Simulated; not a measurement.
# Timings for Co3Al: PBEsol and r²SCAN

The system is a crystal of composition Co3Al. A relaxation of cell and atoms at the r²SCAN level (8 atoms, 10×8×8 k mesh) took 16 min, on 2 threads of a virtual AMD Turin (Zen 5).

Starting cell: 8 atoms, space group Pmmn, edges of 4.090, 5.010 and 4.380 Å, angles of 90°, 11.22 Å³ per atom. Relaxation of cell and atoms, run with an electronic-structure code. Further output: populations. Settings: plane waves to 500 eV with PAW; a 10×8×8 k mesh; spin-polarised. r²SCAN took 16 min on 2 threads of a virtual AMD Turin (Zen 5). Result: relaxed volume 11.29 Å³/atom, no gap, net moment 9.33 μB.

Starting cell: 8 atoms, space group Pmmn, edges of 4.078, 4.999 and 4.368 Å, angles of 90°, 11.13 Å³ per atom. Relaxation of cell and atoms, computed with an electronic-structure code. Further output: populations. Settings: plane waves to 420 eV with PAW; a 10×8×8 k mesh; spin-polarised. PBEsol took 2.8 min on 2 threads of an AMD EPYC 9R45 (Zen 5). Result: relaxed volume 10.94 Å³/atom, no gap, net moment 7.27 μB.

The r²SCAN run was launched with `dft run input.yaml --threads 2 --pin off --max-ram 5120MiB --backend cpu --events-out ev --progress --plain --runs-dir out`.

Times are wall-clock times, each measured once on a shared host, where other jobs can slow it. The times of the program are those of a development build of December 2026. With spin, its times can include a search for a lower state. Some runs may not have reached the lowest state. Results belong to these settings; their convergence is not shown here.
